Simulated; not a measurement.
# How long does CCSD(T) take for C4H11FSi2?

C4H11FSi2 (SMILES F[SiH]1CCC[SiH2]C1) has 18 atoms, and is taken here as neutral and with spin multiplicity 1. A run at the CCSD(T)/def2-SVP level (161 basis functions) took 50 s, on 4 threads of an Arm Neoverse V1. Every run below took under a minute.

Neighbour distances include: Si–F 1.64 Å, Si–C 1.86 to 1.89 Å, C–C 1.54 Å, Si–H 1.49 to 1.50 Å. Single points, run with an electronic-structure code. Each run used 4 threads of an Arm Neoverse V1.

| Method | Basis | Energy (hartree) | Correlation energy (hartree) | Wall time | Notes |
| --- | --- | --- | --- | --- | --- |
| MP2 | def2-TZVPP (393 functions) | −836.59210 | −1.18574 | 14 s | 15 frozen orbitals |
| CCSD(T) | def2-SVP (161 functions) | −835.95161 | −1.05398 | 50 s | 15 frozen orbitals |

No cost ratio is given, since the runs differ in settings.

Another geometry was used too. Neighbour distances include: Si–F 1.62 Å, Si–C 1.89 to 1.91 Å, C–C 1.53 Å, Si–H 1.46 to 1.47 Å. Single point, computed with an electronic-structure code. Settings: def2-SVP (161 functions); no search from other starts. r²SCAN-D4 took 2.8 s on 4 threads of an Arm Neoverse V1. Result: energy −837.39444 hartree.

The CCSD(T)/def2-SVP run was launched with `dft run input.yaml --threads 4 --pin off --max-ram 7830MiB --events-out events.jsonl --progress --plain --runs-dir runs`.

Times are wall-clock times, each measured once on a host shared with other jobs, which makes it rough. The program was a development build of December 2026, and later builds may differ in speed. Unless noted, its times include a search for a lower state from other starts. The results hold for the settings shown, and need not be converged.
